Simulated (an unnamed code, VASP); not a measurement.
How long does G₀W₀@PBE take for RbH?

The system is a crystal of composition RbH. A run at the G₀W₀@PBE level (2 atoms, 6×6×6 k mesh) took 17 s in the unnamed code, on one NVIDIA H100 GPU and 2 threads of an AMD EPYC 7R13 (Zen 3).

Cell: 2 atoms, space group Pm-3m, edges of 3.568 Å, angles of 90°, 22.72 Å³ per atom. Single points, computed with the unnamed code. Settings: no spin polarisation.

Method      Basis                               k mesh  Gap (eV)  Pressure (GPa)  Correlation energy (eV/atom)  Wall time  Hardware                                            Notes
PBE         PAW, 420 eV                         6×6×6   2.37      0.6             –                             0.57 s     4 threads, Arm Neoverse N1                          also forces and stress
r²SCAN      PAW, 500 eV                         6×6×6   2.94      0.0             –                             0.80 s     4 threads, Arm Neoverse V1                          also forces and stress
HSE06       PAW, 420 eV                         4×4×4   3.32      0.3             –                             5.4 s      4 threads, Arm Neoverse N1                          also forces and stress
RPA@PBE     norm-conserving potentials, 980 eV  4×4×4   –         –               −6.965                        23 s       1 × NVIDIA H100 + 2 threads, AMD EPYC 7R13 (Zen 3)  response to 213 eV, extrapolated
G₀W₀@HSE06  PAW, 420 eV                         6×6×6   4.96      –               –                             27 s       1 × NVIDIA H100 + 2 threads, AMD EPYC 7R13 (Zen 3)  249 empty bands; screening to 180 eV; contour deformation
G₀W₀@PBE    PAW, 420 eV                         6×6×6   4.38      –               –                             17 s       1 × NVIDIA H100 + 2 threads, AMD EPYC 7R13 (Zen 3)  483 empty bands; screening to 260 eV; contour deformation
G₀W₀@PBE0   PAW, 420 eV                         6×6×6   5.20      –               –                             31 s       1 × NVIDIA H100 + 2 threads, AMD EPYC 7R13 (Zen 3)  249 empty bands; screening to 180 eV; contour deformation

No ratio to PBE is drawn for the higher levels, since the runs differ in hardware or settings. The 4.96 eV of G₀W₀@HSE06 is a quasiparticle gap; its starting point has 3.32 eV.

Starting cell: 2 atoms, space group Pm-3m, edges of 3.619 Å, angles of 90°, 23.70 Å³ per atom. Relaxations of cell and atoms, run with VASP 6.6.1. Settings: a 6×6×6 k mesh; no spin polarisation.

Method  Basis                   Relaxed volume (Å³/atom)  Gap (eV)  Hardware
LDA     PAW (H, Rb_sv), 500 eV  20.18                     2.12      1 MPI rank, AMD EPYC 7R13 (Zen 3)
r²SCAN  PAW (H, Rb_sv), 550 eV  22.76                     2.94      1 MPI rank, Intel Xeon Platinum 8375C (Ice Lake)

r²SCAN includes a first relaxation with PBE.

Starting cell: 2 atoms, space group Pm-3m, edges of 3.568 Å, angles of 90°, 22.72 Å³ per atom. Relaxation of cell and atoms, run with VASP 6.6.1. Settings: plane waves to 500 eV with PAW (H, Rb_sv); a 4×4×4 k mesh; no spin polarisation; HSE06 with 1 MPI rank on an Intel Xeon Platinum 8375C (Ice Lake). Result: relaxed volume 23.21 Å³/atom, gap 3.27 eV.

HSE06 includes a first relaxation with PBE.

Each step of the HSE06 (VASP) run was launched with:
    mpirun -np 1 vasp_std > vasp.out

Each time is the wall time of a single run on a shared host, where other jobs can slow it. Other jobs may have used the GPU too. The times of the unnamed code are those of a development build of December 2026. Gaps are read on the k mesh, which can miss the band edges. The results hold for the settings shown, and need not be converged.
